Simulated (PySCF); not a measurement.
# How long does PBE0 take for C6H11F3?

C6H11F3 (SMILES CCC(C)(F)CC(F)F) has 20 atoms, and is taken here as neutral and with spin multiplicity 1. An NMR calculation at the PBE0/pcSseg-1 level (208 basis functions) took 34 s in PySCF, on 1 thread of an Arm Neoverse V1. Every run below took under a minute.

Neighbour distances: C–F 1.35 to 1.40 Å, C–C 1.51 to 1.53 Å, C–H 1.10 Å. NMR calculations, computed with PySCF 2.14.0 (with in-house routines). Settings: pcSseg-1 (208 functions); density fitting. Each one ran with 1 thread of an Arm Neoverse V1.
- PBE0 (continuum solvent, tetrahydrofuran): 34 s; mean C shielding 129.6 ppm, mean H shielding 29.38 ppm, HOMO–LUMO gap 10.52 eV
- ωB97X-D: 43 s; mean C shielding 129.6 ppm, mean H shielding 29.59 ppm, HOMO–LUMO gap 14.10 eV

No ratio is drawn from the two times, since the runs differ in settings.

Each time is the wall time of a single run on a shared host, where other jobs can slow it. The results hold for the settings shown, and need not be converged.
